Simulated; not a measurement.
# Ga16CN15: results and run times by method

The system is a supercell of composition Ga16CN15 with a charge of −1 per cell. A run at the HSE06 level (32 atoms, 1×1×1 shifted k mesh) needed 36 s, on one NVIDIA H100 GPU and 2 threads of an AMD EPYC 7R13 (Zen 3), building on an earlier run.

Cell: 32 atoms, edges of 6.437, 6.437 and 10.487 Å, angles of 90°, 90° and 120°, 11.76 Å³ per atom. Single points with forces, run with an electronic-structure code. Settings: a 1×1×1 shifted k mesh; no spin polarisation. Each run used one NVIDIA H100 GPU and 2 threads of an AMD EPYC 7R13 (Zen 3).

| Method | Basis | Gap (eV) | Largest force (eV/Å) | Wall time | Notes |
| --- | --- | --- | --- | --- | --- |
| LDA | PAW (an earlier set), 420 eV | 4.00 | 0.038 | 16 s |  |
| PBE | PAW (an earlier set), 550 eV | 4.04 | 0.018 | 18 s |  |
| r²SCAN | PAW (an earlier set), 500 eV | 4.49 | 0.045 | 21 s |  |
| HSE06 | PAW (an earlier set), 420 eV | 5.47 | 0.093 | 36 s | started from an earlier run; also populations and analysis of states |

No ratio to PBE is drawn for r²SCAN or HSE06, since the runs differ in settings. The gap is 1.47 eV wider with HSE06 than with LDA. At one k point in this cell, the results of HSE06 may be off.

Each time is the wall time of a single run on a shared host, where other jobs can slow it. Other jobs may have used the GPU too. The times of the program are those of a development build of December 2026. Gaps lie between the cell's highest filled and lowest empty level on the k mesh. The 1×1×1 mesh is coarse, and a denser one would cost more. Results belong to these settings; their convergence is not shown here.
